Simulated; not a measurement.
# The cost of calculations on B31BiN32

The system is a supercell of composition B31BiN32 with a charge of +1 per cell. A run at the HSE06 level (64 atoms, 1×1×1 shifted k mesh) needed 1.7 min, on 7 threads of an Arm Neoverse V2. Every run below took under five minutes.

Starting cell: 64 atoms, edges of 7.212 Å, angles of 90°, 5.86 Å³ per atom. Relaxation of the atoms, run with an electronic-structure code. Further output: populations. Settings: plane waves to 420 eV with PAW; a 1×1×1 shifted k mesh; spin-polarised; symmetry off. PBEsol took 36 s on 7 threads of an Arm Neoverse V2. Result: gap 0.52 eV, net moment 1.00 μB.

Cell: 64 atoms, edges of 7.212 Å, angles of 90°, 5.86 Å³ per atom. Its atoms' positions may differ from those above. Single point with forces, populations and analysis of states, run with an electronic-structure code. Settings: plane waves to 420 eV with PAW; a 1×1×1 shifted k mesh; spin-polarised; symmetry off. HSE06 took 1.7 min on 7 threads of an Arm Neoverse V2. Result: gap 1.75 eV, largest force 0.473 eV/Å, net moment 1.00 μB.

The HSE06 run was launched with `dft run in.yaml --threads 7 --pin off --max-ram 13300MiB --runs-dir r --events-out ev --progress --plain`.

Each time is the wall time of a single run on a host shared with other jobs, which makes it rough. The program was a development build of December 2026, and later builds may differ in speed. With spin, its times can include a search for a lower state. Gaps lie between the cell's highest filled and lowest empty level on the k mesh. The 1×1×1 mesh is coarse, and a denser one would cost more. The results hold for the settings shown, and need not be converged.
